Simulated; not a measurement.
# How long does CCSD(T) take for Cd2O2?

Cd2O2 has 4 atoms, and is taken here with a charge of −1 and with spin multiplicity 4, which need not be its ground state. A run at the CCSD(T)/def2-SVPD level (114 basis functions) took 3.2 min, on 4 threads of an Intel Xeon at 2.5 GHz, building on an earlier run.

Neighbour distances: Cd–Cd 3.15 Å, Cd–O 2.06 to 2.17 Å. Single points, computed with an electronic-structure code. Settings: unrestricted; no search from other starts; core potential; started from an earlier run. Each one ran with 4 threads of an Intel Xeon at 2.5 GHz.

| Method | Basis | Energy (hartree) | Correlation energy (hartree) | Wall time | Notes |
| --- | --- | --- | --- | --- | --- |
| PBE-D4 | def2-TZVPD (160 functions) | −485.84350 | – | 9.1 s |  |
| r²SCAN-D4 | def2-TZVPD (160 functions) | −486.02978 | – | 19 s |  |
| B3LYP-D4 | def2-TZVPD (160 functions) | −486.10147 | – | 14 s |  |
| HSE06-D4 | def2-TZVPD (160 functions) | −485.79441 | – | 15 s |  |
| ωB97M-V | def2-TZVPD (160 functions) | −485.80479 | – | 45 s |  |
| MP2 | def2-TZVPD (160 functions) | −484.88321 | −1.41937 | 7.5 s | 2 frozen orbitals |
| RPA@PBE | def2-TZVPD (160 functions) | −485.38742 | −2.02729 | 10 s | 2 frozen orbitals |
| CCSD(T) | def2-SVPD (114 functions) | −484.34363 | −1.12883 | 3.2 min | 2 frozen orbitals |

No ratio to PBE-D4/def2-TZVPD is drawn for the higher levels, because of different settings or a start from an earlier run. The highest filled level lies above zero in at least one run, where the extra charge is then held only by the finite basis. ⟨S²⟩ of the unrestricted determinant reaches 3.91, against 3.75 for a pure spin state.

The CCSD(T)/def2-SVPD run was launched with `dft run in.yaml --threads 4 --pin off --events-out ev --progress --plain --max-ram 3916MiB`.

Times are wall-clock times, each measured once on a host shared with other jobs, which makes it rough. The program was a development build of December 2026, and later builds may differ in speed. The results hold for the settings shown, and need not be converged.
